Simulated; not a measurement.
# How long does HSE06 take for Zn2Sn3O8?

The system is a crystal of composition Zn2Sn3O8. A run at the HSE06 level (13 atoms, 4×4×4 k mesh) needed 1.7 min, on one NVIDIA H100 GPU and 2 threads of an AMD EPYC 7R13 (Zen 3).

Cell: 13 atoms, space group C2/m, edges of 5.770, 5.770 and 5.385 Å, angles of 98.2°, 98.2° and 64°, 12.22 Å³ per atom. Single points with forces, stress and bands on a path, run with an electronic-structure code. Settings: no spin polarisation. Hardware for each run: one NVIDIA H100 GPU and 2 threads of an AMD EPYC 7R13 (Zen 3).

| Method | Basis | k mesh | Gap (eV) | Pressure (GPa) | Largest force (eV/Å) | Wall time | Notes |
| --- | --- | --- | --- | --- | --- | --- | --- |
| PBE | PAW, 420 eV | 6×6×6 | 1.61 | 8.4 | 0.457 | 14 s |  |
| r²SCAN | PAW, 500 eV | 6×6×6 | 2.15 | 1.4 | 0.035 | 12 s |  |
| HSE06 | PAW, 420 eV | 4×4×4 | 3.33 | 0.7 | 0.309 | 1.7 min | also fields on a grid |
| PBE0 | PAW, 420 eV | 4×4×4 | 4.04 | 0.5 | 0.304 | 2.3 min |  |

No ratio to PBE is drawn for r²SCAN, HSE06 or PBE0, since the runs differ in settings.

Starting cell: 13 atoms, space group C2/m, edges of 5.832, 5.832 and 5.441 Å, angles of 98.4°, 98.4° and 63.9°, 12.60 Å³ per atom. Relaxation of cell and atoms, run with an electronic-structure code. Settings: plane waves to 500 eV with PAW; a 4×4×4 k mesh; no spin polarisation. r²SCAN+rVV10 took 29 s on one NVIDIA H100 GPU and 2 threads of an AMD EPYC 7R13 (Zen 3). Result: relaxed volume 12.22 Å³/atom, gap 2.11 eV.

Each time is the wall time of a single run on a host shared with other jobs, which makes it rough. Other jobs may have used the GPU too. The program was a development build of December 2026, and later builds may differ in speed. Gaps are read on the k mesh, which can miss the band edges. The results hold for the settings shown, and need not be converged.
